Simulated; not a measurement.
# The cost of calculations on BaYAgTe3

The system is a crystal of composition BaYAgTe3. A run at the PBE0 level (12 atoms, 4×4×2 k mesh) took 4.5 min, on 4 threads of an AMD EPYC 9R14 (Zen 4). Every run below took under five minutes.

Starting cell: 12 atoms, space group Cmcm, edges of 7.758, 7.758 and 11.336 Å, angles of 90°, 90° and 146.5°, 31.42 Å³ per atom. Relaxations of cell and atoms, computed with an electronic-structure code. Settings: a 6×6×2 k mesh; no spin polarisation. Each run used 4 threads of an AMD EPYC 9R14 (Zen 4).

| Method | Basis | Relaxed volume (Å³/atom) | Gap (eV) | Wall time |
| --- | --- | --- | --- | --- |
| PBE | PAW (an earlier set), 420 eV | 32.88 | 0.78 | 84 s |
| PBEsol | PAW (an earlier set), 420 eV | 30.93 | 0.58 | 56 s |
| r²SCAN | PAW (an earlier set), 500 eV | 32.81 | 1.09 | 2.5 min |

No ratio to PBE is drawn for r²SCAN, since the runs differ in settings.

Another cell: 12 atoms, space group Cmcm, edges of 7.886, 7.886 and 11.502 Å, angles of 90°, 90° and 146.6°, 32.81 Å³ per atom. Single point with forces, stress, DOS, Bader charges, populations and fields on a grid, computed with an electronic-structure code. Settings: plane waves to 420 eV with PAW (an earlier set); a 4×4×2 k mesh; no spin polarisation. PBE0 took 4.5 min on 4 threads of an AMD EPYC 9R14 (Zen 4). Result: gap 2.06 eV, pressure −0.2 GPa, largest force 0.046 eV/Å.

The PBE0 run was launched with `dft run input.yaml --threads 4 --pin off --max-ram 10240MiB --backend cpu --events-out ev --progress --plain --runs-dir out`.

Times are wall-clock times, each measured once on a host shared with other jobs, which makes it rough. The times of the program are those of a development build of December 2026. Gaps are read on the k mesh, which can miss the band edges. The results hold for the settings shown, and need not be converged.
